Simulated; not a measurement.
# Timings for NaGeNClF: r²SCAN and PBE0

NaGeNClF has 5 atoms, and is taken here as neutral and with spin multiplicity 3, which need not be its ground state. A run at the PBE0/def2-TZVPD level (212 basis functions) needed 1.7 min, on 1 thread of an Arm Neoverse V1.

Neighbour distances include: Ge–Cl 2.16 Å, Na–Ge 2.77 Å, Ge–F 1.86 Å, Ge–N 1.68 Å. Single point, computed with an electronic-structure code. Settings: def2-TZVPD (212 functions); unrestricted. PBE0 took 1.7 min on 1 thread of an Arm Neoverse V1. Result: energy −2853.47155 hartree.

Another geometry was used too. Neighbour distances include: Ge–Cl 2.10 Å, Na–Ge 2.75 Å, Ge–F 2.21 Å, Ge–N 1.64 Å. Single point, run with an electronic-structure code. Settings: def2-SVP (93 functions); unrestricted; no search from other starts. r²SCAN-D4 took 10 s on 1 thread of an Arm Neoverse V1. Result: energy −2853.31506 hartree.

The PBE0/def2-TZVPD run was launched with `dft run input.yaml --threads 1 --pin off --max-ram 2610MiB --events-out events.jsonl --progress --plain --runs-dir runs`.

Times are wall-clock times, each measured once on a host shared with other jobs, which makes it rough. The program was a development build of December 2026, and later builds may differ in speed. Unless noted, its times include a search for a lower state from other starts. The results hold for the settings shown, and need not be converged.
